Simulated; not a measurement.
Timings for C4H7FOS: r²SCAN, CCSD(T) and more

C4H7FOS (SMILES FC1CC(S)CO1) has 14 atoms, and is taken here as neutral and with spin multiplicity 1. A run at the CCSD(T)/def2-SVP level (137 basis functions) needed 29 s, on 4 threads of an Arm Neoverse V1. Every run below took under a minute.

Neighbour distances include: C–S 1.84 Å, C–F 1.41 Å, C–O 1.38 to 1.44 Å, C–C 1.53 to 1.54 Å. Single points, computed with an electronic-structure code. Each one ran with 4 threads of an Arm Neoverse V1.

Method   Basis                       Energy (hartree)  Correlation energy (hartree)  HOMO–LUMO gap (eV)  Dipole (D)  Wall time  Notes
PBE0     def2-SVPD (209 functions)   −729.05270        –                             7.22                2.85        6.3 s      also forces
MP2      def2-TZVPP (326 functions)  −728.84378        −1.33188                      –                   –           9.3 s      11 frozen orbitals
CCSD(T)  def2-SVP (137 functions)    −728.13048        −1.14265                      –                   –           29 s       11 frozen orbitals

No ratio to PBE0/def2-SVPD is drawn for MP2/def2-TZVPP or CCSD(T)/def2-SVP, since the runs differ in settings.

Another geometry was used too. Neighbour distances include: C–S 1.83 Å, C–F 1.39 Å, C–O 1.37 to 1.42 Å, C–C 1.53 to 1.54 Å. Single point, run with an electronic-structure code. Settings: def2-SVP (137 functions); no search from other starts. r²SCAN-D4 took 3.6 s on 2 threads of an Arm Neoverse V1. Result: energy −729.31663 hartree, HOMO–LUMO gap 5.93 eV.

The CCSD(T)/def2-SVP run was launched with:
    dft run input.yaml --threads 4 --pin off --max-ram 7830MiB --events-out events.jsonl --progress --plain --runs-dir runs

Each time is the wall time of a single run on a host shared with other jobs, which makes it rough. The program was a development build of December 2026, and later builds may differ in speed. Unless noted, its times include a search for a lower state from other starts. Results belong to these settings; their convergence is not shown here.
